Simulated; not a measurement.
# FeCuS2: results and run times by method

The system is a crystal of composition FeCuS2. A run at the r²SCAN+U level (8 atoms, 5×5×5 k mesh) finished in 27 s, on 8 threads of an Arm Neoverse V1. Every run below took under a minute.

Cell: 8 atoms, space group I-42d, edges of 6.414 Å, angles of 131.3°, 131.3° and 71.3°, 18.22 Å³ per atom. Single points with forces, stress and populations, run with an electronic-structure code. Settings: a 5×5×5 k mesh; spin-polarised.

| Method | Basis | Gap (eV) | Pressure (GPa) | Largest force (eV/Å) | Net moment (μB) | Wall time | Hardware | Notes |
| --- | --- | --- | --- | --- | --- | --- | --- | --- |
| LDA+U | PAW, 420 eV | none | −11.5 | 1.021 | 0.00 | 10 s | 4 threads, Arm Neoverse V1 | U = 6 eV on Fe, 6 eV on Cu; total moment held |
| PBE | PAW, 420 eV | none | −0.7 | 0.153 | 7.06 | 13 s | 4 threads, Intel Xeon 6975P-C (Granite Rapids) |  |
| r²SCAN+U | PAW, 500 eV | 1.17 | 1.2 | – | 0.00 | 27 s | 8 threads, Arm Neoverse V1 | U = 2 eV on Fe, 2 eV on Cu; also fields on a grid |

No ratio to PBE is drawn for r²SCAN+U, since the runs differ in hardware and settings.

The r²SCAN+U run was launched with `dft run input.yaml --threads 8 --pin off --max-ram 12288MiB --backend cpu --events-out ev --progress --plain --runs-dir out`.

Each time is the wall time of a single run on a host shared with other jobs, which makes it rough. The program was a development build of December 2026, and later builds may differ in speed. With spin, its times can include a search for a lower state. Gaps are read on the k mesh, which can miss the band edges. Results belong to these settings; their convergence is not shown here.
